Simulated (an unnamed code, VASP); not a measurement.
# The cost of calculations on InBi2Sb3

The system is a crystal of composition InBi2Sb3. A relaxation of cell and atoms at the r²SCAN+rVV10 level (6 atoms, 6×6×4 k mesh) needed 51 min in VASP, with 1 MPI rank on an AMD EPYC (Zen 5).

Starting cell: 6 atoms, space group P6/mmm, edges of 6.142, 6.142 and 5.706 Å, angles of 90°, 90° and 120°, 31.06 Å³ per atom. Relaxation of cell and atoms, run with VASP 6.6.1. Settings: plane waves to 550 eV with PAW (Bi_d, In_d, Sb); a 6×6×4 k mesh; no spin polarisation. r²SCAN+rVV10 took 51 min with 1 MPI rank on an AMD EPYC (Zen 5). Result: relaxed volume 31.71 Å³/atom, no gap.

The time of r²SCAN+rVV10 includes a first relaxation with PBE, which took 8.9 min.

Starting cell: 6 atoms, space group P1, edges of 6.160, 6.116 and 5.677 Å, angles of 91.2°, 88.7° and 119.4°, 31.03 Å³ per atom. Relaxation of cell and atoms, run with the unnamed code. Settings: plane waves to 420 eV with PAW; a 6×6×4 k mesh; no spin polarisation; PBEsol. Result: relaxed volume 28.73 Å³/atom, no gap.

Each step of the r²SCAN+rVV10 run was launched with `mpirun -np 1 vasp_std > vasp.out`.

Each time is the wall time of a single run on a shared host, where other jobs can slow it. The unnamed code was a development build of December 2026. The results hold for the settings shown, and need not be converged.
